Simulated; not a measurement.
# What HF and r²SCAN cost for CH6NNaOSi

CH6NNaOSi has 11 atoms, and is taken here as neutral and with spin multiplicity 1. A run at the r²SCAN-D4/def2-SVP level (105 basis functions) finished in 2.4 s, on 2 threads of an Arm Neoverse V1.

Neighbour distances include: Na–Si 2.78 Å, Si–O 1.55 Å, Si–C 1.90 Å, Na–O 1.89 Å. Single points, computed with an electronic-structure code. Hardware for each run: 2 threads of an Arm Neoverse V1.

| Method | Basis | Energy (hartree) | Wall time | Notes |
| --- | --- | --- | --- | --- |
| r²SCAN-D4 | def2-SVP (105 functions) | −623.09105 | 2.4 s | no search from other starts |
| HF | STO-3G (39 functions) | −613.91091 | 0.18 s |  |

No ratio is drawn from the two times, since the runs differ in settings.

The r²SCAN-D4/def2-SVP run was launched with `dft run input.yaml --threads 2 --pin off --max-ram 4350MiB --events-out events.jsonl --progress --plain --runs-dir runs`.

Times are wall-clock times, each measured once on a shared host, where other jobs can slow it. The program was a development build of December 2026, and later builds may differ in speed. Unless noted, its times include a search for a lower state from other starts. The results hold for the settings shown, and need not be converged.
